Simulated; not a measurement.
# What PBE and PBE0 cost for Al3P3H6Cl6

Al3P3H6Cl6 has 18 atoms, and is taken here with a charge of +1 and with spin multiplicity 2. A run at the PBE0-D4/def2-SVP level (246 basis functions) took 37 s, on 4 threads of an Arm Neoverse V1. Every run below took under a minute.

Neighbour distances: Al–Cl 2.12 to 2.14 Å, Al–P 2.41 to 2.42 Å, P–H 1.43 Å. Single points, run with an electronic-structure code. Settings: def2-SVP (246 functions); unrestricted; no search from other starts. Hardware for each run: 4 threads of an Arm Neoverse V1.

| Method | Energy (hartree) | Wall time | Notes |
| --- | --- | --- | --- |
| PBE-D4 | −4512.99094 | 20 s | started from an earlier run |
| PBE0-D4 | −4513.37415 | 37 s |  |

No cost ratio is given, since the runs differ in settings.

The PBE0-D4 run was launched with `dft run in.yaml --threads 4 --pin off --events-out ev --progress --plain --max-ram 6963MiB`.

Each time is the wall time of a single run on a host shared with other jobs, which makes it rough. The times of the program are those of a development build of December 2026. Results belong to these settings; their convergence is not shown here.
